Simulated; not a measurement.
# C2H3AlP: results and run times by method

C2H3AlP (SMILES [AlH2-]1[C]2=P[CH]12) has 7 atoms, and is taken here with a charge of −1 and with spin multiplicity 1. A run at the r²SCAN-D4/def2-SVPD level (112 basis functions) took 3.9 s, on 2 threads of an Intel Xeon at 2.5 GHz (Skylake/Cascade Lake). Every run below took under ten seconds.

Neighbour distances include: C–P 1.69 to 1.88 Å, Al–C 1.96 to 1.99 Å, C–C 1.58 Å, Al–H 1.58 Å. Single points, run with an electronic-structure code. Hardware for each run: 2 threads of an Intel Xeon at 2.5 GHz (Skylake/Cascade Lake).

| Method | Basis | Energy (hartree) | HOMO–LUMO gap (eV) | Wall time | Notes |
| --- | --- | --- | --- | --- | --- |
| r²SCAN-D4 | def2-SVPD (112 functions) | −661.38271 | 1.70 | 3.9 s | no search from other starts |
| HF | STO-3G (31 functions) | −652.14736 | – | 0.45 s |  |

No ratio is drawn from the two times, since the runs differ in settings. The highest filled level lies above zero in at least one run, where the extra charge is then held only by the finite basis.

The r²SCAN-D4/def2-SVPD run was launched with `dft run input.yaml --threads 2 --pin off --max-ram 4350MiB --events-out events.jsonl --progress --plain --runs-dir runs`.

Times are wall-clock times, each measured once on a shared host, where other jobs can slow it. The times of the program are those of a development build of December 2026. Unless noted, its times include a search for a lower state from other starts. The results hold for the settings shown, and need not be converged.
